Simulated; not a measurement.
The cost of calculations on C2H4MgO

C2H4MgO has 8 atoms, and is taken here as neutral and with spin multiplicity 1. A run at the r²SCAN-D4/def2-SVP level (80 basis functions) took 1.1 s, on 1 thread of an Intel Xeon 6975P-C (Granite Rapids). Every run below took under ten seconds.

Neighbour distances include: Mg–O 2.22 Å, Mg–C 2.43 Å, C–O 1.16 Å, C–C 1.29 Å. Single points, run with an electronic-structure code. Each one ran with 1 thread of an Intel Xeon 6975P-C (Granite Rapids).

Method     Basis                    Energy (hartree)  Wall time  Notes
r²SCAN-D4  def2-SVP (80 functions)  −353.53285        1.1 s      no search from other starts
HF         STO-3G (28 functions)    −347.94196        0.12 s

No ratio is drawn from the two times, since the runs differ in settings.

The r²SCAN-D4/def2-SVP run was launched with:
    dft run input.yaml --threads 1 --pin off --max-ram 2610MiB --events-out events.jsonl --progress --plain --runs-dir runs

Times are wall-clock times, each measured once on a shared host, where other jobs can slow it. The program was a development build of December 2026, and later builds may differ in speed. Unless noted, its times include a search for a lower state from other starts. The results hold for the settings shown, and need not be converged.
